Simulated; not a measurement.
# Timings for CH2LiS: HF and r²SCAN

CH2LiS has 5 atoms, and is taken here with a charge of −1 and with spin multiplicity 1. A run at the r²SCAN-D4/def2-SVPD level (75 basis functions) finished in 4.8 s, on 1 thread of an AMD EPYC (Zen 3). Every run below took under ten seconds.

Neighbour distances: C–S 1.66 Å, Li–S 2.36 Å, C–H 1.16 Å, Li–H 1.43 to 1.93 Å. Single points, run with an electronic-structure code. Each one ran with 1 thread of an AMD EPYC (Zen 3).
- r²SCAN-D4 (def2-SVPD, 75 functions; no search from other starts): 4.8 s; energy −444.75288 hartree
- HF (STO-3G, 21 functions): 0.63 s; energy −438.89962 hartree

No ratio is drawn from the two times, since the runs differ in settings. A busy host probably lengthened the run of r²SCAN-D4/def2-SVPD.

The r²SCAN-D4/def2-SVPD run was launched with `dft run input.yaml --threads 1 --pin off --max-ram 2610MiB --events-out events.jsonl --progress --plain --runs-dir runs`.

Each time is the wall time of a single run on a host shared with other jobs, which makes it rough. The program was a development build of December 2026, and later builds may differ in speed. Unless noted, its times include a search for a lower state from other starts. Results belong to these settings; their convergence is not shown here.
